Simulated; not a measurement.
# How long does MP2 take for W4S7?

W4S7 has 11 atoms, and is taken here as neutral and with spin multiplicity 3, which need not be its ground state. A run at the MP2/def2-SVP level (254 basis functions) needed 75 s, on 4 threads of an AMD EPYC 7B13 (Zen 3), building on an earlier run. Every run below took under five minutes.

Neighbour distances: W–W 2.56 to 2.86 Å, W–S 2.19 to 2.37 Å. Single points, computed with an electronic-structure code. Settings: def2-SVP (254 functions); unrestricted; no search from other starts; core potential; started from an earlier run. Each run used 4 threads of an AMD EPYC 7B13 (Zen 3).
- LDA: 8.0 s; energy −3045.55807 hartree
- PBE-D4: 17 s; energy −3054.50153 hartree
- r²SCAN-D4: 46 s; energy −3055.43614 hartree
- B3LYP-D4: 27 s; energy −3055.64018 hartree
- PBE0-D4: 27 s; energy −3054.44597 hartree
- MP2 (35 frozen orbitals): 75 s; energy −3050.24088 hartree, correlation energy −2.53456 hartree

No ratio to PBE-D4 is drawn for the higher levels, because of a start from an earlier run. ⟨S²⟩ of the unrestricted determinant reaches 2.70, against 2.00 for a pure spin state.

The MP2 run was launched with `dft run in.yaml --threads 4 --pin off --events-out ev --progress --plain --max-ram 6963MiB`.

Times are wall-clock times, each measured once on a host shared with other jobs, which makes it rough. The program was a development build of December 2026, and later builds may differ in speed. The results hold for the settings shown, and need not be converged.
